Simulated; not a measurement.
# Timings for C2H6InN: HF and r²SCAN

C2H6InN has 10 atoms, and is taken here as neutral and with spin multiplicity 1. A run at the r²SCAN-D4/def2-SVP level (98 basis functions) took 2.1 s, on 2 threads of an Arm Neoverse V1.

Neighbour distances: In–C 2.26 Å, C–N 1.26 to 1.40 Å, In–H 1.74 to 1.76 Å, C–H 1.08 to 1.10 Å. Single points, computed with an electronic-structure code. Each run used 2 threads of an Arm Neoverse V1.

| Method | Basis | Energy (hartree) | HOMO–LUMO gap (eV) | Wall time | Notes |
| --- | --- | --- | --- | --- | --- |
| r²SCAN-D4 | def2-SVP (98 functions) | −324.51322 | 3.70 | 2.1 s | no search from other starts; core potential |
| HF | STO-3G (48 functions) | −5814.84184 | – | 0.42 s |  |

No ratio is drawn from the two times, since the runs differ in settings.

The r²SCAN-D4/def2-SVP run was launched with `dft run input.yaml --threads 2 --pin off --max-ram 5220MiB --events-out events.jsonl --progress --plain --runs-dir runs`.

Times are wall-clock times, each measured once on a host shared with other jobs, which makes it rough. The program was a development build of December 2026, and later builds may differ in speed. Unless noted, its times include a search for a lower state from other starts. Results belong to these settings; their convergence is not shown here.
